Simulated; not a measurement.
# How long does r²SCAN take for Si3As4?

The system is a crystal of composition Si3As4. A relaxation of cell and atoms at the r²SCAN+rVV10 level (7 atoms, 4×4×6 k mesh) took 36 s, on 4 threads of an Arm Neoverse V2.

Starting cell: 7 atoms, space group Cmmm, edges of 6.231, 6.231 and 3.598 Å, angles of 90°, 90° and 111.5°, 18.56 Å³ per atom. Relaxation of cell and atoms, computed with an electronic-structure code. Settings: plane waves to 500 eV with PAW; a 4×4×6 k mesh; no spin polarisation. r²SCAN+rVV10 took 36 s on 4 threads of an Arm Neoverse V2. Result: relaxed volume 18.82 Å³/atom, no gap.

Starting cell: 7 atoms, space group P1, edges of 6.245, 6.208 and 3.601 Å, angles of 90.3°, 89.6° and 111.8°, 18.52 Å³ per atom. Relaxation of cell and atoms, computed with an electronic-structure code. Settings: plane waves to 420 eV with PAW; a 4×4×6 k mesh; no spin polarisation. PBEsol took 33 s on 4 threads of an Arm Neoverse V2. Result: relaxed volume 18.56 Å³/atom, no gap.

The r²SCAN+rVV10 run was launched with `dft run input.yaml --threads 4 --pin off --max-ram 4608MiB --backend cpu --events-out ev --progress --plain --runs-dir out`.

Each time is the wall time of a single run on a shared host, where other jobs can slow it. The program was a development build of December 2026, and later builds may differ in speed. The results hold for the settings shown, and need not be converged.
